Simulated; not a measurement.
What PBE and MP2 cost for CH5FNSi

CH5FNSi has 9 atoms, and is taken here as neutral and with spin multiplicity 2. A run at the MP2/def2-SVP level (85 basis functions) finished in 1.3 s, on 1 thread of an Arm Neoverse V1. Every run below took under ten seconds.

Neighbour distances include: Si–F 1.63 Å, Si–N 1.73 Å, C–N 1.39 Å, Si–H 1.48 Å. Single points, run with an electronic-structure code. Settings: def2-SVP (85 functions); unrestricted. Each one ran with 1 thread of an Arm Neoverse V1.

Method  Energy (hartree)  Correlation energy (hartree)  Wall time  Notes
PBE     −484.60617        –                             3.0 s
r²SCAN  −484.85610        –                             6.9 s
HF      −483.39566        –                             1.1 s
B3LYP   −485.00180        –                             4.2 s
MP2     −483.96444        −0.56879                      1.3 s      8 frozen orbitals

No ratio to PBE is drawn for r²SCAN, B3LYP or MP2, because of searches for a lower state.

The MP2 run was launched with:
    dft run run.yaml --threads 1 --pin off --max-ram 3480MiB --events-out events.jsonl --progress --plain --runs-dir runs

Each time is the wall time of a single run on a host shared with other jobs, which makes it rough. The program was a development build of December 2026, and later builds may differ in speed. Unless noted, its times include a search for a lower state from other starts. The results hold for the settings shown, and need not be converged.
